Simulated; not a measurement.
# C2H5BBe at 2 levels of theory: results, times and hardware

C2H5BBe has 9 atoms, and is taken here as neutral and with spin multiplicity 1. A run at the r²SCAN-D4/def2-SVP level (76 basis functions) finished in 1.7 s, on 1 thread of an Arm Neoverse V2.

Neighbour distances include: C–C 1.22 Å, B–C 1.54 Å, Be–C 1.89 Å, Be–B 2.20 Å. Single points, run with an electronic-structure code. Hardware for each run: 1 thread of an Arm Neoverse V2.
- r²SCAN-D4 (def2-SVP, 76 functions; no search from other starts): 1.7 s; energy −118.55812 hartree
- HF (STO-3G, 25 functions): 0.12 s; energy −116.42539 hartree

No cost ratio is given, since the runs differ in settings.

The r²SCAN-D4/def2-SVP run was launched with `dft run input.yaml --threads 1 --pin off --max-ram 2610MiB --events-out events.jsonl --progress --plain --runs-dir runs`.

Each time is the wall time of a single run on a shared host, where other jobs can slow it. The program was a development build of December 2026, and later builds may differ in speed. Unless noted, its times include a search for a lower state from other starts. Results belong to these settings; their convergence is not shown here.
